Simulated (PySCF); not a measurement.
[The picture that belongs here is missing.]

Figure 1: C2H2N2, SMILES `C1=NN=C1`. Unrelaxed difference density of S₁ less the ground state (TDA singlet states), ±0.05 e/Å³; light blue: gain, orange: loss.

Level of theory: CAM-B3LYP/aug-cc-pVDZ (PySCF), at a geometry from GFN2-xTB.

### How does the charge move on excitation?

0.68 e is displaced, from N2 and N3 (−0.10 e) to C1 and C4 (+0.12 e). The state: 3.25 eV (382 nm), f = 0.002, n → π*; the leading pair carries 100 %; hole on N2 and N3 (33 % each) and C1 and C4 (13 % each), electron on C1 and C4 (24 % each) and N2 and N3 (22 % each); their centroids lie 0.4 Å apart.

Command: `OMP_NUM_THREADS=1 python input.py`. 84 s on 1 thread of Intel(R) Xeon(R) Processor @ 2.30GHz (shared host), peak memory 0.57 GiB
